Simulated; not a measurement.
# What PBE and CCSD(T) cost for HfSiH4OI4

HfSiH4OI4 has 11 atoms, and is taken here as neutral and with spin multiplicity 1. A run at the CCSD(T)/def2-SVP level (166 basis functions) needed 3.2 min, on 8 threads of an AMD EPYC 7R43 (Zen 3). Every run below took under five minutes.

Neighbour distances include: Hf–I 2.70 to 3.28 Å, Hf–Si 3.55 Å, Hf–O 2.02 Å, Si–O 1.71 Å. The geometry comes from a search for a transition state. Single points, computed with an electronic-structure code. Settings: core potential. Hardware for each run: 8 threads of an AMD EPYC 7R43 (Zen 3).

| Method | Basis | Energy (hartree) | Dipole (D) | Wall time | Notes |
| --- | --- | --- | --- | --- | --- |
| LDA | def2-TZVPP | −1602.85367 | 2.38 | 4.7 s | also forces |
| PBE-D4 | def2-TZVPP | −1606.08827 | 2.30 | 6.1 s | also forces |
| B97M-V | def2-TZVPP | −1606.18358 | 2.12 | 22 s | also forces |
| r²SCAN-D4 | def2-TZVPP | −1606.77262 | 2.40 | 11 s | also forces |
| B3LYP-D4 | def2-TZVPP | −1606.78156 | 2.41 | 15 s | also forces |
| PBE0-D4 | def2-TZVPP | −1606.18653 | 2.44 | 15 s | also forces |
| ωB97M-V | def2-TZVPP | −1606.13684 | 2.53 | 33 s | also forces |
| B2PLYP | def2-TZVPP | −1605.39911 | – | 22 s |  |
| MP2 | def2-TZVPP | −1603.32359 | – | 17 s |  |
| CCSD(T) | def2-SVP (166 functions) | −1601.43514 | – | 3.2 min |  |

On like hardware and at like settings, r²SCAN-D4/def2-TZVPP took about 1.8 times as long as PBE-D4/def2-TZVPP, and ωB97M-V/def2-TZVPP about 5.4 times. No ratio to PBE-D4/def2-TZVPP is drawn for B2PLYP/def2-TZVPP, MP2/def2-TZVPP or CCSD(T)/def2-SVP, since the runs differ in settings.

The CCSD(T)/def2-SVP run was launched with `dft run input.yaml --threads 8 --pin off --max-ram 18432MiB --backend cpu --events-out ev --progress --plain --runs-dir out`.

Each time is the wall time of a single run on a shared host, where other jobs can slow it. The program was a development build of December 2026, and later builds may differ in speed. Unless noted, its times include a search for a lower state from other starts. The results hold for the settings shown, and need not be converged.
